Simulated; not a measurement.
# Timings for CClGeMg: HF and r²SCAN

CClGeMg (SMILES [Cl]1[C]2[Ge][Mg]<-12) has 4 atoms, and is taken here as neutral and with spin multiplicity 2. A run at the r²SCAN-D4/def2-SVP level (82 basis functions) needed 2.7 s, on 2 threads of an Intel Xeon at 2.7 GHz. Every run below took under ten seconds.

Neighbour distances include: Mg–Ge 2.76 Å, Ge–C 1.74 Å, Mg–Cl 2.84 Å, C–Cl 1.70 Å. Single points, run with an electronic-structure code. Settings: unrestricted. Each run used 2 threads of an Intel Xeon at 2.7 GHz.

| Method | Basis | Energy (hartree) | Wall time | Notes |
| --- | --- | --- | --- | --- |
| r²SCAN-D4 | def2-SVP (82 functions) | −2774.72553 | 2.7 s | no search from other starts |
| HF | STO-3G (41 functions) | −2740.72161 | 2.1 s |  |

No cost ratio is given, since the runs differ in settings. ⟨S²⟩ of the unrestricted determinant reaches 1.60, against 0.75 for a pure spin state.

The r²SCAN-D4/def2-SVP run was launched with `dft run input.yaml --threads 2 --pin off --max-ram 4350MiB --events-out events.jsonl --progress --plain --runs-dir runs`.

Each time is the wall time of a single run on a host shared with other jobs, which makes it rough. The program was a development build of December 2026, and later builds may differ in speed. Unless noted, its times include a search for a lower state from other starts. Results belong to these settings; their convergence is not shown here.
